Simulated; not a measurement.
# Cu16Ga3Al13S32 at 2 levels of theory: results, times and hardware

The system is a periodic cell of composition Cu16Ga3Al13S32. A run at the HSE06 level (64 atoms, 1×1×1 k mesh) took 18 s, on one NVIDIA GB200 GPU and 8 threads of an Arm Neoverse V2. Every run below took under a minute.

Cell: 64 atoms, space group P1, edges of 10.519, 10.518 and 10.464 Å, angles of 90°, 18.09 Å³ per atom. Single point with forces, populations and analysis of states, run with an electronic-structure code. Settings: plane waves to 420 eV with PAW; a 1×1×1 k mesh; no spin polarisation. HSE06 took 18 s on one NVIDIA GB200 GPU and 8 threads of an Arm Neoverse V2. Result: gap 2.92 eV, largest force 0.634 eV/Å.

The forces show that the atoms are well away from equilibrium.

Starting cell: 64 atoms, space group P1, edges of 10.519, 10.519 and 10.465 Å, angles of 90°, 18.09 Å³ per atom. Relaxation of the atoms and part of the cell, computed with an electronic-structure code. Further output: populations. Settings: plane waves to 420 eV with PAW; a 1×1×1 shifted k mesh; no spin polarisation; symmetry off. PBEsol took 6.6 s on one NVIDIA GB200 GPU and 8 threads of an Arm Neoverse V2. Result: relaxed volume 18.09 Å³/atom, gap 2.24 eV.

The HSE06 run was launched with `dft run in.yaml --threads 8 --pin off --max-ram 118750MiB --runs-dir r --events-out ev --progress --plain --backend cuda --devices 0, --max-vram 170GiB`.

Times are wall-clock times, each measured once on a host shared with other jobs, which makes it rough. Other jobs may have used the GPU too. The times of the program are those of a development build of December 2026. Gaps are read on the k mesh, which can miss the band edges. Results belong to these settings; their convergence is not shown here.
